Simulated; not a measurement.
# Timings for YTi23O48: PBEsol and HSE06

The system is a supercell of composition YTi23O48 with a charge of −1 per cell. A relaxation of the atoms at the HSE06 level (72 atoms, 1×1×1 shifted k mesh) took 25 s, on one NVIDIA GB200 GPU and 8 threads of an Arm Neoverse V2.

Starting cell: 72 atoms, edges of 9.183, 9.183 and 8.817 Å, angles of 90°, 10.33 Å³ per atom. Relaxation of the atoms, run with an electronic-structure code. Further output: populations and analysis of states. Settings: plane waves to 420 eV with PAW; a 1×1×1 shifted k mesh; no spin polarisation; symmetry off. HSE06 took 25 s on one NVIDIA GB200 GPU and 8 threads of an Arm Neoverse V2. Result: gap 3.77 eV.

Starting cell: 72 atoms, edges of 9.183, 9.183 and 8.817 Å, angles of 90°, 10.33 Å³ per atom. Its atoms' positions may differ from those above. Relaxation of the atoms, computed with an electronic-structure code. Further output: populations. Settings: plane waves to 420 eV with PAW; a 1×1×1 shifted k mesh; no spin polarisation; symmetry off. PBEsol took 6.0 s on one NVIDIA GB200 GPU and 8 threads of an Arm Neoverse V2. Result: gap 2.19 eV.

The HSE06 run was launched with `dft run in.yaml --threads 8 --pin off --max-ram 118750MiB --runs-dir r --events-out ev --progress --plain --backend cuda --devices 0, --max-vram 170GiB`.

Each time is the wall time of a single run on a shared host, where other jobs can slow it. Other jobs may have used the GPU too. The times of the program are those of a development build of December 2026. Gaps lie between the cell's highest filled and lowest empty level on the k mesh. The 1×1×1 mesh is coarse, and a denser one would cost more. The results hold for the settings shown, and need not be converged.
